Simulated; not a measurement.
# What PBE and r²SCAN cost for Ta2AlC

The system is a crystal of composition Ta2AlC. A relaxation of cell and atoms at the r²SCAN level (8 atoms, 12×12×4 k mesh) needed 3.5 min, on 1 thread of an Arm Neoverse V1. Every run below took under five minutes.

Starting cell: 8 atoms, space group P6_3/mmc, edges of 3.087, 3.087 and 13.987 Å, angles of 90°, 90° and 120°, 14.42 Å³ per atom. Relaxations of cell and atoms, run with an electronic-structure code. Settings: no spin polarisation.

| Method | Basis | k mesh | Relaxed volume (Å³/atom) | Gap (eV) | Wall time | Hardware |
| --- | --- | --- | --- | --- | --- | --- |
| PBE | PAW, 420 eV | 15×15×4 | 14.45 | none | 1.8 min | 1 thread, Intel Xeon Platinum 8259CL (Cascade Lake) |
| r²SCAN | PAW, 500 eV | 12×12×4 | 14.28 | none | 3.5 min | 1 thread, Arm Neoverse V1 |

No ratio is drawn from the two times, since the runs differ in hardware and settings.

The r²SCAN run was launched with `dft run input.yaml --threads 1 --pin off --max-ram 2560MiB --backend cpu --events-out ev --progress --plain --runs-dir out`.

Each time is the wall time of a single run on a host shared with other jobs, which makes it rough. The program was a development build of December 2026, and later builds may differ in speed. Results belong to these settings; their convergence is not shown here.
